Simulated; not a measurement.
# The cost of calculations on C3H7AlBF3

C3H7AlBF3 (SMILES B[CH2][AlH-]1[CH2]C(F)(F)[F+]1) has 15 atoms, and is taken here as neutral and with spin multiplicity 1. A run at the CCSD(T)/def2-SVP level (151 basis functions) finished in 2.3 min, on 2 threads of an Intel Xeon at 2.5 GHz (Skylake/Cascade Lake).

Neighbour distances include: Al–F 2.07 Å, Al–C 1.99 to 2.02 Å, C–F 1.32 to 1.50 Å, C–C 1.48 Å. Single points, computed with an electronic-structure code. Each run used 2 threads of an Intel Xeon at 2.5 GHz (Skylake/Cascade Lake).
- MP2 (def2-TZVPP, 357 functions; 12 frozen orbitals): 50 s; energy −684.23264 hartree, correlation energy −1.43448 hartree
- CCSD(T) (def2-SVP, 151 functions; 12 frozen orbitals): 2.3 min; energy −683.38994 hartree, correlation energy −1.20668 hartree

No ratio is drawn from the two times, since the runs differ in settings.

Another geometry was used too. Neighbour distances include: Al–F 2.05 Å, Al–C 2.00 to 2.06 Å, C–F 1.33 to 1.43 Å, C–C 1.48 Å. Single point, run with an electronic-structure code. Settings: def2-SVP (151 functions); no search from other starts. r²SCAN-D4 took 6.9 s on 2 threads of an Intel Xeon at 2.5 GHz (Skylake/Cascade Lake). Result: energy −684.68993 hartree, HOMO–LUMO gap 5.82 eV.

The CCSD(T)/def2-SVP run was launched with `dft run input.yaml --threads 2 --pin off --max-ram 5220MiB --events-out events.jsonl --progress --plain --runs-dir runs`.

Each time is the wall time of a single run on a shared host, where other jobs can slow it. The times of the program are those of a development build of December 2026. Unless noted, its times include a search for a lower state from other starts. Results belong to these settings; their convergence is not shown here.
